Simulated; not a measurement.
# How long does r²SCAN take for CH2NaPSn?

CH2NaPSn has 6 atoms, and is taken here as neutral and with spin multiplicity 1. A run at the r²SCAN-D4/def2-SVP level (83 basis functions) took 1.8 s, on 2 threads of an Arm Neoverse V2. Every run below took under ten seconds.

Neighbour distances include: Sn–P 2.52 Å, Na–Sn 3.22 Å, Sn–C 2.06 Å, Na–P 2.71 Å. Single points, computed with an electronic-structure code. Each run used 2 threads of an Arm Neoverse V2.
- r²SCAN-D4 (def2-SVP, 83 functions; no search from other starts; core potential): 1.8 s; energy −757.02295 hartree
- HF (STO-3G, 52 functions): 0.40 s; energy −6498.51447 hartree

No ratio is drawn from the two times, since the runs differ in settings.

The r²SCAN-D4/def2-SVP run was launched with `dft run input.yaml --threads 2 --pin off --max-ram 4350MiB --events-out events.jsonl --progress --plain --runs-dir runs`.

Times are wall-clock times, each measured once on a host shared with other jobs, which makes it rough. The program was a development build of December 2026, and later builds may differ in speed. Unless noted, its times include a search for a lower state from other starts. The results hold for the settings shown, and need not be converged.
